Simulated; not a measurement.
# TiZn36O36: results and run times by method

The system is a supercell of composition TiZn36O36 with a charge of +1 per cell. A run at the r²SCAN level (73 atoms, 2×2×2 shifted k mesh) took 5.6 min, on 8 threads of an AMD EPYC 7R43 (Zen 3). Every run below took under ten minutes.

Cell: 73 atoms, edges of 9.840, 9.840 and 10.588 Å, angles of 90°, 90° and 120°, 12.16 Å³ per atom. Single points with forces, run with an electronic-structure code. Settings: spin-polarised; total moment held. Each one ran with 8 threads of an AMD EPYC 7R43 (Zen 3).
- PBE (plane waves to 420 eV with PAW (an earlier set); 1×1×1 mesh; started from an earlier run): 8.1 s; gap 0.85 eV, largest force 0.015 eV/Å, net moment 1.00 μB
- r²SCAN (plane waves to 500 eV with PAW (an earlier set); 2×2×2 shifted mesh): 5.6 min; gap 0.70 eV, largest force 0.173 eV/Å, net moment 1.00 μB

No cost ratio is given, since the runs differ in settings.

The r²SCAN run was launched with `dft run input.yaml --threads 8 --pin off --max-ram 19783MiB --backend cpu --events-out ev --progress --plain --runs-dir out`.

Each time is the wall time of a single run on a host shared with other jobs, which makes it rough. The program was a development build of December 2026, and later builds may differ in speed. With spin, its times can include a search for a lower state. Gaps lie between the cell's highest filled and lowest empty level on the k mesh. The 1×1×1 mesh is coarse, and a denser one would cost more. Some runs may not have reached the lowest state. Results belong to these settings; their convergence is not shown here.
